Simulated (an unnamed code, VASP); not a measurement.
# ZrS at 2 levels of theory: results, times and hardware

The system is a crystal of composition ZrS. A run at the r²SCAN level (2 atoms, 10×10×13 k mesh) took 55 min in VASP, with 1 MPI rank on an AMD EPYC 7571.

Cell: 2 atoms, space group I4/mmm, edges of 3.615, 3.615 and 3.705 Å, angles of 60.8°, 60.8° and 90°, 17.52 Å³ per atom. Single point with forces and stress, run with VASP 6.6.1. Settings: plane waves to 520 eV with PAW (S, Zr_sv); a 10×10×13 k mesh; no spin polarisation; symmetry off. r²SCAN took 55 min with 1 MPI rank on an AMD EPYC 7571. Result: no gap, pressure 3.3 GPa.

The time of r²SCAN includes a first step with PBE, which took 12 min.

Starting cell: 2 atoms, space group I4/mmm, edges of 3.897, 3.897 and 3.690 Å, angles of 58.1°, 58.1° and 90°, 18.63 Å³ per atom. Relaxation of the atoms and part of the cell, run with the unnamed code. Settings: plane waves to 420 eV with PAW; a 9×9×14 k mesh; no spin polarisation; PBE. Result: relaxed volume 19.56 Å³/atom, no gap.

Each step of the r²SCAN run was launched with `mpirun -np 1 vasp_std > vasp.out`.

Times are wall-clock times, each measured once on a host shared with other jobs, which makes it rough. The unnamed code was a development build of December 2026. Results belong to these settings; their convergence is not shown here.
